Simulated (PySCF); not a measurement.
# The cost of calculations on C6H8F

C6H8F (SMILES CCc1c[c+]1CF) has 15 atoms, and is taken here with a charge of +1 and with spin multiplicity 1. An NMR calculation at the PBE0/pcSseg-1 level (159 basis functions) finished in 18 s in PySCF, on 1 thread of an Arm Neoverse V1. Every run below took under a minute.

Neighbour distances: C–F 1.36 Å, C–C 1.37 to 1.53 Å, C–H 1.07 to 1.10 Å. NMR calculations, computed with PySCF 2.14.0 (with in-house routines). Settings: pcSseg-1 (159 functions); density fitting.
- BLYP (also field gradients and a triplet excitation): 41 s on 1 thread of an Arm Neoverse N1; mean C shielding 63.9 ppm, mean H shielding 27.07 ppm, HOMO–LUMO gap 4.97 eV
- PBE0 (also field gradients): 18 s on 1 thread of an Arm Neoverse V1; mean C shielding 73.6 ppm, mean H shielding 27.01 ppm, HOMO–LUMO gap 7.64 eV
- X3LYP: 17 s on 1 thread of an Arm Neoverse V1; mean C shielding 68.3 ppm, mean H shielding 27.12 ppm, HOMO–LUMO gap 7.34 eV

No ratio to BLYP is drawn for PBE0 or X3LYP, since the runs differ in hardware and settings.

Each time is the wall time of a single run on a shared host, where other jobs can slow it. Results belong to these settings; their convergence is not shown here.
